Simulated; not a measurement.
# C2H7GeNOSi: results and run times by method

C2H7GeNOSi (SMILES CO[SiH2][GeH2][C]#N) has 13 atoms, and is taken here as neutral and with spin multiplicity 1. A run at the CCSD(T)/def2-SVP level (141 basis functions) took 43 s, on 2 threads of an Intel Xeon at 2.7 GHz. Every run below took under a minute.

Neighbour distances include: Ge–Si 2.40 Å, Ge–C 1.93 Å, Si–O 1.66 Å, C–O 1.41 Å. Single points, computed with an electronic-structure code. Each one ran with 2 threads of an Intel Xeon at 2.7 GHz.

| Method | Basis | Energy (hartree) | Correlation energy (hartree) | Wall time | Notes |
| --- | --- | --- | --- | --- | --- |
| MP2 | def2-TZVPP (312 functions) | −2574.67435 | −1.12524 | 17 s | 18 frozen orbitals |
| CCSD(T) | def2-SVP (141 functions) | −2573.93643 | −1.00772 | 43 s | 18 frozen orbitals |

No cost ratio is given, since the runs differ in settings.

Another geometry was used too. Neighbour distances include: Ge–Si 2.33 Å, Ge–C 1.91 Å, Si–O 1.62 Å, C–O 1.40 Å. Single point, run with an electronic-structure code. Settings: def2-SVP (141 functions); no search from other starts. r²SCAN-D4 took 2.4 s on 2 threads of an Intel Xeon at 2.7 GHz. Result: energy −2576.23302 hartree, HOMO–LUMO gap 6.21 eV.

The CCSD(T)/def2-SVP run was launched with `dft run input.yaml --threads 2 --pin off --max-ram 5220MiB --events-out events.jsonl --progress --plain --runs-dir runs`.

Times are wall-clock times, each measured once on a host shared with other jobs, which makes it rough. The program was a development build of December 2026, and later builds may differ in speed. Unless noted, its times include a search for a lower state from other starts. The results hold for the settings shown, and need not be converged.
